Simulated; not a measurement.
# What r²SCAN and CCSD(T) cost for C2H5B2

C2H5B2 (SMILES BC#C[BH3-]) has 9 atoms, and is taken here with a charge of −1 and with spin multiplicity 1. A run at the CCSD(T)/def2-SVPD level (120 basis functions) needed 16 s, on 2 threads of an Arm Neoverse N1. Every run below took under a minute.

Neighbour distances: C–C 1.25 Å, B–C 1.47 to 1.56 Å, B–H 1.22 to 1.24 Å. Single points, computed with an electronic-structure code. Each one ran with 2 threads of an Arm Neoverse N1.

| Method | Basis | Energy (hartree) | Correlation energy (hartree) | Wall time | Notes |
| --- | --- | --- | --- | --- | --- |
| MP2 | def2-TZVPPD (233 functions) | −128.55933 | −0.54703 | 8.4 s | 4 frozen orbitals |
| CCSD(T) | def2-SVPD (120 functions) | −128.40990 | −0.53623 | 16 s | 4 frozen orbitals |

No cost ratio is given, since the runs differ in settings.

Another geometry was used too. Neighbour distances: C–C 1.23 Å, B–C 1.47 to 1.56 Å, B–H 1.19 to 1.22 Å. Single point, computed with an electronic-structure code. Settings: def2-SVPD (120 functions); no search from other starts. r²SCAN-D4 took 2.7 s on 2 threads of an Arm Neoverse N1. Result: energy −128.71584 hartree, HOMO–LUMO gap 2.96 eV.

The CCSD(T)/def2-SVPD run was launched with `dft run input.yaml --threads 2 --pin off --max-ram 4350MiB --events-out events.jsonl --progress --plain --runs-dir runs`.

Times are wall-clock times, each measured once on a host shared with other jobs, which makes it rough. The program was a development build of December 2026, and later builds may differ in speed. Unless noted, its times include a search for a lower state from other starts. The results hold for the settings shown, and need not be converged.
